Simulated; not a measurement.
# C3H9AsS3: results and run times by method

C3H9AsS3 has 16 atoms, and is taken here as neutral and with spin multiplicity 3, which need not be its ground state. A run at the PBE0-D4/def2-TZVP level (306 basis functions) finished in 74 s, on 4 threads of an Arm Neoverse V1. Every run below took under five minutes.

Neighbour distances: As–S 2.27 Å, C–S 1.83 Å, C–H 1.11 Å. Single points, computed with an electronic-structure code. Settings: def2-TZVP (306 functions); unrestricted; no search from other starts. Hardware for each run: 4 threads of an Arm Neoverse V1.

| Method | Energy (hartree) | Wall time | Notes |
| --- | --- | --- | --- |
| PBE-D4 | −3549.20858 | 48 s | started from an earlier run |
| r²SCAN-D4 | −3550.03687 | 1.8 min | started from an earlier run |
| PBE0-D4 | −3549.37083 | 74 s |  |

No ratio to PBE-D4 is drawn for r²SCAN-D4 or PBE0-D4, because of different settings or a start from an earlier run.

The PBE0-D4 run was launched with `dft run in.yaml --threads 4 --pin off --events-out ev --progress --plain --max-ram 8704MiB`.

Times are wall-clock times, each measured once on a host shared with other jobs, which makes it rough. The times of the program are those of a development build of December 2026. Results belong to these settings; their convergence is not shown here.
